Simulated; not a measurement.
# What PBE and r²SCAN cost for AuI

The system is a crystal of composition AuI. A run at the r²SCAN level (4 atoms, 5×5×3 k mesh) finished in 6.1 s, on 1 thread of an Intel Xeon 6975P-C (Granite Rapids). Every run below took under five minutes.

Starting cell: 4 atoms, space group P6_3mc, edges of 4.585, 4.585 and 7.496 Å, angles of 90°, 90° and 120°, 34.12 Å³ per atom. Relaxation of cell and atoms, computed with an electronic-structure code. Settings: plane waves to 420 eV with PAW; a 12×12×6 k mesh; no spin polarisation. PBE took 3.7 min on 1 thread of an Intel Xeon Platinum 8259CL (Cascade Lake). Result: relaxed volume 34.76 Å³/atom, no gap.

Another cell: 4 atoms, space group P6_3mc, edges of 4.570, 4.570 and 7.468 Å, angles of 90°, 90° and 60°, 33.77 Å³ per atom. Single point with forces and stress, computed with an electronic-structure code. Settings: plane waves to 500 eV with PAW; a 5×5×3 k mesh; no spin polarisation. r²SCAN took 6.1 s on 1 thread of an Intel Xeon 6975P-C (Granite Rapids). Result: gap 0.03 eV, pressure 0.0 GPa, largest force 0.041 eV/Å.

The r²SCAN run was launched with `dft run input.yaml --threads 1 --pin off --max-ram 2560MiB --backend cpu --events-out ev --progress --plain --runs-dir out`.

Times are wall-clock times, each measured once on a shared host, where other jobs can slow it. The program was a development build of December 2026, and later builds may differ in speed. Gaps are read on the k mesh, which can miss the band edges. Results belong to these settings; their convergence is not shown here.
